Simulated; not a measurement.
Timings for B18N17O: PBE, HSE06 and more

The system is a supercell of composition B18N17O with a charge of −1 per cell. A run at the HSE06 level (36 atoms, 1×1×1 shifted k mesh) finished in 13 s, on 8 threads of an Intel Xeon Platinum 8259CL (Cascade Lake), building on an earlier run. Every run below took under a minute.

Cell: 36 atoms, edges of 7.465, 7.465 and 6.495 Å, angles of 90°, 90° and 120°, 8.71 Å³ per atom. Single points with forces, run with an electronic-structure code. Settings: a 1×1×1 shifted k mesh; no spin polarisation. Each one ran with 8 threads of an Intel Xeon Platinum 8259CL (Cascade Lake).

Method  Basis                         Gap (eV)  Largest force (eV/Å)  Wall time  Notes
LDA     PAW (an earlier set), 420 eV  0.85      0.128                 1.9 s
PBE     PAW (an earlier set), 550 eV  0.84      0.031                 1.8 s
r²SCAN  PAW (an earlier set), 500 eV  0.90      0.114                 3.5 s
HSE06   PAW (an earlier set), 420 eV  1.38      0.075                 13 s       started from an earlier run; also populations and analysis of states

No ratio to PBE is drawn for r²SCAN or HSE06, since the runs differ in settings. From LDA to HSE06 the gap goes from 0.85 to 1.38 eV. At one k point in this cell, the results of HSE06 may be off.

The HSE06 run was launched with:
    dft run input.yaml --threads 8 --pin off --max-ram 18841MiB --backend cpu --events-out ev --progress --plain --runs-dir out

Each time is the wall time of a single run on a host shared with other jobs, which makes it rough. The program was a development build of December 2026, and later builds may differ in speed. Gaps lie between the cell's highest filled and lowest empty level on the k mesh. The 1×1×1 mesh is coarse, and a denser one would cost more. Results belong to these settings; their convergence is not shown here.
